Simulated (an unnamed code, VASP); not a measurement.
# How long does HSE06 take for LuN?

The system is a crystal of composition LuN. A run at the HSE06 level (2 atoms, 6×6×6 k mesh) took 40 s in the unnamed code, on 2 threads of an Intel Xeon 6975P-C (Granite Rapids).

Cell: 2 atoms, space group F-43m, edges of 3.608 Å, angles of 60°, 16.61 Å³ per atom. Single points with forces and stress, computed with the unnamed code. Settings: no spin polarisation.

| Method | Basis | k mesh | Gap (eV) | Pressure (GPa) | Wall time | Hardware | Notes |
| --- | --- | --- | --- | --- | --- | --- | --- |
| PBE | PAW, 420 eV | 6×6×6 | 2.19 | 2.3 | 1.1 s | 4 threads, AMD EPYC 7R43 (Zen 3) | also fields on a grid |
| r²SCAN | PAW, 500 eV | 8×8×8 | 2.64 | 0.0 | 2.2 s | 2 threads, Intel Xeon 6975P-C (Granite Rapids) | also bands on a path and fields on a grid |
| HF | PAW, 420 eV | 6×6×6 | 10.04 | 12.4 | 37 s | 2 threads, Intel Xeon 6975P-C (Granite Rapids) | also bands on a path and fields on a grid |
| HSE06 | PAW, 420 eV | 6×6×6 | 3.24 | 1.9 | 40 s | 2 threads, Intel Xeon 6975P-C (Granite Rapids) | also bands on a path and fields on a grid |
| PBE0 | PAW, 420 eV | 6×6×6 | 3.93 | 1.9 | 37 s | 2 threads, Intel Xeon 6975P-C (Granite Rapids) | also bands on a path |

On like hardware and at like settings, HSE06 took about 1.1 times as long as HF. No ratio to HF is drawn for PBE0, since the runs differ in settings. From PBE to HSE06 the gap goes from 2.19 to 3.24 eV.

The cell is the same as above. Single points, computed with VASP 6.6.1. Settings: plane waves to 520 eV with PAW (Lu, N); no spin polarisation.

| Method | k mesh | Gap (eV) | Pressure (GPa) | Hardware | Notes |
| --- | --- | --- | --- | --- | --- |
| PBE | 4×4×4 | 2.17 | 3.1 | 1 MPI rank, Intel Xeon | also fields on a grid |
| r²SCAN | 4×4×4 | 2.64 | 1.4 | 1 MPI rank, Intel Xeon |  |
| HF | 6×6×6 | 10.03 | 13.1 | 4 MPI ranks, Intel Xeon Platinum 8375C (Ice Lake) |  |
| HSE06 | 4×4×4 | 3.22 | 2.7 | 1 MPI rank, Intel Xeon | also fields on a grid |

The gap is 1.05 eV wider with HSE06 than with PBE.

The starting cell is the same as above. Relaxation of cell and atoms, run with the unnamed code. Settings: plane waves to 420 eV with PAW; a 6×6×6 k mesh; no spin polarisation. HSE06 took 57 s on 2 threads of an Intel Xeon 6975P-C (Granite Rapids). Result: relaxed volume 16.84 Å³/atom, gap 3.19 eV.

Starting cell: 2 atoms, space group F-43m, edges of 3.630 Å, angles of 60°, 16.91 Å³ per atom. Relaxations of cell and atoms, computed with the unnamed code. Settings: an 8×8×8 k mesh; no spin polarisation. Each one ran with 2 threads of an Intel Xeon 6975P-C (Granite Rapids).

| Method | Basis | Relaxed volume (Å³/atom) | Gap (eV) | Wall time | Notes |
| --- | --- | --- | --- | --- | --- |
| LDA | PAW, 420 eV | 15.83 | 2.13 | 8.0 s |  |
| r²SCAN | PAW, 500 eV | 16.61 | 2.64 | 8.2 s | also fields on a grid |

No ratio is drawn from the two times, since the runs differ in settings.

The HSE06 (unnamed code, single point) run was launched with `dft run input.yaml --threads 2 --pin off --max-ram 2211MiB --backend cpu --events-out ev --progress --plain --runs-dir out`.

Each time is the wall time of a single run on a shared host, where other jobs can slow it. The times of the unnamed code are those of a development build of December 2026. Gaps are read on the k mesh, which can miss the band edges. The results hold for the settings shown, and need not be converged.
